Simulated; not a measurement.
# MgPtS3: results and run times by method

The system is a crystal of composition MgPtS3. A run at the r²SCAN level (10 atoms, 6×6×6 k mesh) took 83 s, on 1 thread of an Intel Xeon Platinum 8175M (Skylake). Every run below took under five minutes.

Cell: 10 atoms, space group R-3, edges of 7.124 Å, angles of 51.9°, 20.68 Å³ per atom. Single points, run with an electronic-structure code. Settings: a 6×6×6 k mesh; no spin polarisation. Each run used 1 thread of an Intel Xeon Platinum 8175M (Skylake).
- PBE (plane waves to 420 eV with PAW; started from an earlier run; also bands on a path): 1.8 min; gap 1.65 eV
- r²SCAN (plane waves to 500 eV with PAW; also forces and stress): 83 s; gap 1.87 eV, pressure −1.8 GPa, largest force 0.113 eV/Å

No ratio is drawn from the two times, since the runs differ in settings.

The r²SCAN run was launched with `dft run input.yaml --threads 1 --pin off --max-ram 2560MiB --backend cpu --events-out ev --progress --plain --runs-dir out`.

Each time is the wall time of a single run on a host shared with other jobs, which makes it rough. The program was a development build of December 2026, and later builds may differ in speed. Gaps are read on the k mesh, which can miss the band edges. Results belong to these settings; their convergence is not shown here.
